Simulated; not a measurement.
# The cost of calculations on SiH5

SiH5 has 6 atoms, and is taken here with a charge of −1 and with spin multiplicity 3, which need not be its ground state. A run at the PBE0-D4/def2-TZVPD level (88 basis functions) took 0.70 s, on 4 threads of an Arm Neoverse V2. Every run below took under ten seconds.

Neighbour distances: Si–H 1.53 to 1.62 Å. Single points, computed with an electronic-structure code. Settings: def2-TZVPD (88 functions); unrestricted; no search from other starts. Each run used 4 threads of an Arm Neoverse V2.

| Method | Energy (hartree) | Wall time | Notes |
| --- | --- | --- | --- |
| PBE-D4 | −292.18453 | 0.65 s | started from an earlier run |
| r²SCAN-D4 | −292.30868 | 1.3 s | started from an earlier run |
| PBE0-D4 | −292.20798 | 0.70 s |  |

No ratio to PBE-D4 is drawn for r²SCAN-D4 or PBE0-D4, because of different settings or a start from an earlier run. The highest filled level lies above zero in at least one run, where the extra charge is then held only by the finite basis.

The PBE0-D4 run was launched with `dft run in.yaml --threads 4 --pin off --events-out ev --progress --plain --max-ram 3916MiB`.

Each time is the wall time of a single run on a shared host, where other jobs can slow it. The times of the program are those of a development build of December 2026. Results belong to these settings; their convergence is not shown here.
